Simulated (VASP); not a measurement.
# GaAl3N4 at 2 levels of theory: results, times and hardware

The system is a periodic cell of composition GaAl3N4. A run at the HSE06 level (64 atoms, 1×1×1 shifted k mesh) needed 11 min in VASP, on one NVIDIA H100 GPU and 1 MPI rank on an AMD EPYC 7R13 (Zen 3).

Cell: 64 atoms, space group P1, edges of 8.815 Å, angles of 90°, 10.70 Å³ per atom. Single points with forces and stress, computed with VASP 6.6.1. Settings: plane waves to 520 eV with PAW (Al, Ga_d, N); a 1×1×1 shifted k mesh; no spin polarisation; symmetry off.

| Method | Gap (eV) | Pressure (GPa) | Largest force (eV/Å) | Wall time | Hardware | Notes |
| --- | --- | --- | --- | --- | --- | --- |
| PBEsol | 4.04 | −0.1 | 0.058 | 23 min | 1 MPI rank, Intel Xeon Platinum 8259CL (Cascade Lake) |  |
| HSE06 | 5.39 | −1.5 | 0.082 | 11 min | 1 × NVIDIA H100 + 1 MPI rank, AMD EPYC 7R13 (Zen 3) | PRECFOCK = Fast |

No ratio is drawn from the two times, since the runs differ in hardware. From PBEsol to HSE06 the gap goes from 4.04 to 5.39 eV. The time of HSE06 includes a first step with PBE, which took 65 s.

Each step of the HSE06 run was launched with `mpirun -np 1 vasp_std > vasp.out`.

Each time is the wall time of a single run on a host shared with other jobs, which makes it rough. Gaps are read on the k mesh, which can miss the band edges. The 1×1×1 mesh is coarse, and a denser one would cost more. Results belong to these settings; their convergence is not shown here.
